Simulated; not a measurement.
# CH2SeSi at 6 levels of theory: results, times and hardware

CH2SeSi has 5 atoms, and is taken here as neutral and with spin multiplicity 1. A run at the CCSD(T)/def2-TZVPP level (149 basis functions) took 36 s, on 2 threads of an Arm Neoverse V1. Every run below took under a minute.

Neighbour distances: Si–Se 2.25 Å, Si–C 1.65 Å, Se–H 1.47 Å, C–H 1.08 Å. Single points, run with an electronic-structure code. Settings: def2-TZVPP (149 functions). Each run used 2 threads of an Arm Neoverse V1.
- PBE-D4: 1.9 s; energy −2729.71145 hartree
- r²SCAN-D4: 3.8 s; energy −2730.20086 hartree
- B3LYP-D4: 2.6 s; energy −2730.32555 hartree
- PBE0-D4: 2.6 s; energy −2729.80623 hartree, HOMO–LUMO gap 3.08 eV
- ωB97M-V: 9.0 s; energy −2730.08411 hartree
- CCSD(T) (15 frozen orbitals): 36 s; energy −2728.29864 hartree, correlation energy −0.59690 hartree

With matching settings and hardware, r²SCAN-D4 took about 2.1 times as long as PBE-D4, ωB97M-V about 4.9 times and CCSD(T) about 19 times.

The CCSD(T) run was launched with `dft run in.yaml --threads 2 --pin off --events-out ev --progress --plain --max-ram 4352MiB`.

Each time is the wall time of a single run on a host shared with other jobs, which makes it rough. The times of the program are those of a development build of December 2026. Unless noted, its times include a search for a lower state from other starts. The results hold for the settings shown, and need not be converged.
